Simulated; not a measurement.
# CH5SSe at 3 levels of theory: results, times and hardware

CH5SSe (SMILES C[SeH+]S) has 8 atoms, and is taken here with a charge of +1 and with spin multiplicity 1. A run at the CCSD(T)/def2-TZVP level (146 basis functions) took 28 s, on 2 threads of an Arm Neoverse V1.

Neighbour distances include: Se–S 2.21 Å, C–Se 1.94 Å, Se–H 1.48 Å, S–H 1.36 Å. Single points, computed with an electronic-structure code. Hardware for each run: 2 threads of an Arm Neoverse V1.
- PBE0 (def2-TZVPD, 185 functions; also forces): 6.3 s; energy −2840.12770 hartree, HOMO–LUMO gap 5.91 eV
- CCSD(T) (def2-TZVP, 146 functions; 15 frozen orbitals): 28 s; energy −2838.58727 hartree, correlation energy −0.67807 hartree

No cost ratio is given, since the runs differ in settings.

Another geometry was used too. Neighbour distances include: Se–S 2.17 Å, C–Se 1.95 Å, Se–H 1.47 Å, S–H 1.34 Å. Single point, run with an electronic-structure code. Settings: def2-SVP (89 functions); no search from other starts. r²SCAN-D4 took 1.4 s on 2 threads of an Arm Neoverse V1. Result: energy −2840.05809 hartree.

The CCSD(T)/def2-TZVP run was launched with `dft run input.yaml --threads 2 --pin off --max-ram 4350MiB --events-out events.jsonl --progress --plain --runs-dir runs`.

Each time is the wall time of a single run on a host shared with other jobs, which makes it rough. The program was a development build of December 2026, and later builds may differ in speed. Unless noted, its times include a search for a lower state from other starts. The results hold for the settings shown, and need not be converged.
